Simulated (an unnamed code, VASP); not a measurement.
# Ir4: results and run times by method

The system is a slab of composition Ir4. A run at the r²SCAN level (4 atoms, 24×24×1 k mesh) finished in 5.2 s in the unnamed code, on 8 threads of an Intel Xeon Platinum 8488C (Sapphire Rapids).

Cell: 4 atoms, edges of 2.715, 2.715 and 20.649 Å, angles of 90°, 90° and 120°. Single points, computed with the unnamed code. Settings: a 24×24×1 k mesh; no spin polarisation. Hardware for each run: 8 threads of an Intel Xeon Platinum 8488C (Sapphire Rapids).

| Method | Basis | Gap (eV) | Wall time |
| --- | --- | --- | --- |
| LDA | PAW, 420 eV | none | 2.5 s |
| r²SCAN | PAW, 500 eV | none | 5.2 s |

No ratio is drawn from the two times, since the runs differ in settings.

Another structure of this composition, at the start: 4 atoms, edges of 2.700, 2.700 and 27.464 Å, angles of 90°, 90° and 120°. Relaxation of the atoms, computed with VASP 6.6.1. Settings: plane waves to 520 eV with PAW (Ir); a 16×16×1 k mesh; no spin polarisation; r²SCAN+rVV10. Result: no gap.

The r²SCAN run was launched with `dft run input.yaml --threads 8 --pin off --max-ram 23552MiB --backend cpu --events-out ev --progress --plain --runs-dir out`.

Times are wall-clock times, each measured once on a shared host, where other jobs can slow it. The times of the unnamed code are those of a development build of December 2026. Results belong to these settings; their convergence is not shown here.
